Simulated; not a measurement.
# What r²SCAN and PBE0 cost for CH3AlS

CH3AlS (SMILES [CH3][Al+][S-]) has 6 atoms, and is taken here as neutral and with spin multiplicity 3, which need not be its ground state. A run at the PBE0/def2-TZVPD level (153 basis functions) took 1.8 min, on 2 threads of an Arm Neoverse V1.

Neighbour distances: Al–S 2.01 Å, Al–C 1.94 Å, C–H 1.09 Å. Single point, run with an electronic-structure code. Settings: def2-TZVPD (153 functions); unrestricted. PBE0 took 1.8 min on 2 threads of an Arm Neoverse V1. Result: energy −680.16265 hartree.

Another geometry was used too. Neighbour distances: Al–S 2.06 Å, Al–C 2.00 Å, C–H 1.10 Å. Single point, run with an electronic-structure code. Settings: def2-SVP (65 functions); unrestricted; no search from other starts. r²SCAN-D4 took 11 s on 2 threads of an Arm Neoverse V1. Result: energy −680.12497 hartree.

The PBE0/def2-TZVPD run was launched with `dft run input.yaml --threads 2 --pin off --max-ram 4350MiB --events-out events.jsonl --progress --plain --runs-dir runs`.

Times are wall-clock times, each measured once on a shared host, where other jobs can slow it. The times of the program are those of a development build of December 2026. Unless noted, its times include a search for a lower state from other starts. The results hold for the settings shown, and need not be converged.
